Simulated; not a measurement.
How long does r²SCAN take for LiAlSi3H8?

LiAlSi3H8 has 13 atoms, and is taken here as neutral and with spin multiplicity 1. A run at the r²SCAN-D4/def2-SVP level (121 basis functions) finished in 4.5 s, on 2 threads of an Intel Xeon at 2.7 GHz. Every run below took under ten seconds.

Neighbour distances include: Si–Si 2.31 to 2.36 Å, Al–Si 2.38 Å, Li–Al 2.71 Å, Si–H 1.46 to 1.52 Å. Single points, run with an electronic-structure code. Each one ran with 2 threads of an Intel Xeon at 2.7 GHz.

Method     Basis                     Energy (hartree)  Wall time  Notes
r²SCAN-D4  def2-SVP (121 functions)  −1122.68339       4.5 s      no search from other starts
HF         STO-3G (49 functions)     −1107.73818       0.54 s

No cost ratio is given, since the runs differ in settings.

The r²SCAN-D4/def2-SVP run was launched with:
    dft run input.yaml --threads 2 --pin off --max-ram 4350MiB --events-out events.jsonl --progress --plain --runs-dir runs

Times are wall-clock times, each measured once on a shared host, where other jobs can slow it. The program was a development build of December 2026, and later builds may differ in speed. Unless noted, its times include a search for a lower state from other starts. Results belong to these settings; their convergence is not shown here.
